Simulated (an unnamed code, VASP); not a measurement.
How long does r²SCAN take for CsSrF3?

The system is a crystal of composition CsSrF3. A relaxation of cell and atoms at the r²SCAN+rVV10 level (10 atoms, 4×4×4 k mesh) took 84 s in the unnamed code, on 4 threads of an Intel Xeon at 2.5 GHz (Skylake/Cascade Lake).

Starting cell: 10 atoms, space group Pm-3m, edges of 6.702 Å, angles of 60°, 21.28 Å³ per atom. Relaxation of cell and atoms, computed with the unnamed code. Settings: plane waves to 500 eV with PAW; a 4×4×4 k mesh; no spin polarisation. r²SCAN+rVV10 took 84 s on 4 threads of an Intel Xeon at 2.5 GHz (Skylake/Cascade Lake). Result: relaxed volume 21.21 Å³/atom, gap 7.15 eV.

The cell is the same as at the start above. Single point, computed with VASP 6.6.1. Settings: plane waves to 600 eV with PAW (Cs_sv, F, Sr_sv); a 4×4×4 k mesh; no spin polarisation; PBEsol. Result: gap 6.27 eV, pressure 0.1 GPa.

The r²SCAN+rVV10 run was launched with:
    dft run input.yaml --threads 4 --pin off --max-ram 4608MiB --backend cpu --events-out ev --progress --plain --runs-dir out

Times are wall-clock times, each measured once on a host shared with other jobs, which makes it rough. The unnamed code was a development build of December 2026, and later builds may differ in speed. Gaps are read on the k mesh, which can miss the band edges. Results belong to these settings; their convergence is not shown here.
